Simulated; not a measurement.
# Timings for Hf31AlHO64: PBEsol and HSE06

The system is a supercell of composition Hf31AlHO64 with a charge of −1 per cell. A run at the HSE06 level (97 atoms, 1×1×1 shifted k mesh) finished in 2.9 min, on one NVIDIA GB300 GPU and 8 threads of an Arm Neoverse V2. Every run below took under five minutes.

Cell: 97 atoms, edges of 10.192, 10.353 and 10.541 Å, angles of 90°, 99.6° and 90°, 11.31 Å³ per atom. Single point with forces, populations and analysis of states, computed with an electronic-structure code. Settings: plane waves to 420 eV with PAW; a 1×1×1 shifted k mesh; spin-polarised; symmetry off. HSE06 took 2.9 min on one NVIDIA GB300 GPU and 8 threads of an Arm Neoverse V2. Result: gap 0.31 eV, largest force 0.872 eV/Å, net moment 1.00 μB.

At one k point in this cell, the results of HSE06 may be off. The forces show that the atoms are well away from equilibrium.

Starting cell: 97 atoms, edges of 10.192, 10.353 and 10.541 Å, angles of 90°, 99.6° and 90°, 11.31 Å³ per atom. Its atoms' positions may differ from those above. Relaxation of the atoms, computed with an electronic-structure code. Further output: populations. Settings: plane waves to 420 eV with PAW; a 1×1×1 shifted k mesh; spin-polarised; symmetry off. PBEsol took 55 s on one NVIDIA GB300 GPU and 8 threads of an Arm Neoverse V2. Result: gap 0.06 eV, net moment 0.89 μB.

The HSE06 run was launched with `dft run in.yaml --threads 8 --pin off --max-ram 118750MiB --runs-dir r --events-out ev --progress --plain --backend cuda --devices 0,`.

Times are wall-clock times, each measured once on a shared host, where other jobs can slow it. Other jobs may have used the GPU too. The program was a development build of December 2026, and later builds may differ in speed. With spin, its times can include a search for a lower state. Gaps lie between the cell's highest filled and lowest empty level on the k mesh. The results hold for the settings shown, and need not be converged.
